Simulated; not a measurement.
# The cost of calculations on C4H3BrCl2O

C4H3BrCl2O (SMILES O=C=C(Br)CC(Cl)Cl) has 11 atoms, and is taken here as neutral and with spin multiplicity 1. A run at the CCSD(T)/def2-SVP level (153 basis functions) took 41 s, on 4 threads of an Arm Neoverse V2. Every run below took under a minute.

Neighbour distances include: C–Br 1.92 Å, C–Cl 1.80 Å, C–O 1.16 Å, C–C 1.32 to 1.53 Å. Single points, computed with an electronic-structure code. Hardware for each run: 4 threads of an Arm Neoverse V2.
- MP2 (def2-TZVPP, 329 functions; 24 frozen orbitals): 11 s; energy −3721.08188 hartree, correlation energy −1.52242 hartree
- CCSD(T) (def2-SVP, 153 functions; 24 frozen orbitals): 41 s; energy −3719.95722 hartree, correlation energy −1.29624 hartree

No ratio is drawn from the two times, since the runs differ in settings.

Another geometry was used too. Neighbour distances include: C–Br 1.92 Å, C–Cl 1.78 Å, C–O 1.16 Å, C–C 1.30 to 1.52 Å. Single point, computed with an electronic-structure code. Settings: def2-SVP (153 functions); no search from other starts. r²SCAN-D4 took 2.0 s on 4 threads of an Arm Neoverse V2. Result: energy −3723.00565 hartree.

The CCSD(T)/def2-SVP run was launched with `dft run input.yaml --threads 4 --pin off --max-ram 7830MiB --events-out events.jsonl --progress --plain --runs-dir runs`.

Times are wall-clock times, each measured once on a host shared with other jobs, which makes it rough. The program was a development build of December 2026, and later builds may differ in speed. Unless noted, its times include a search for a lower state from other starts. Results belong to these settings; their convergence is not shown here.
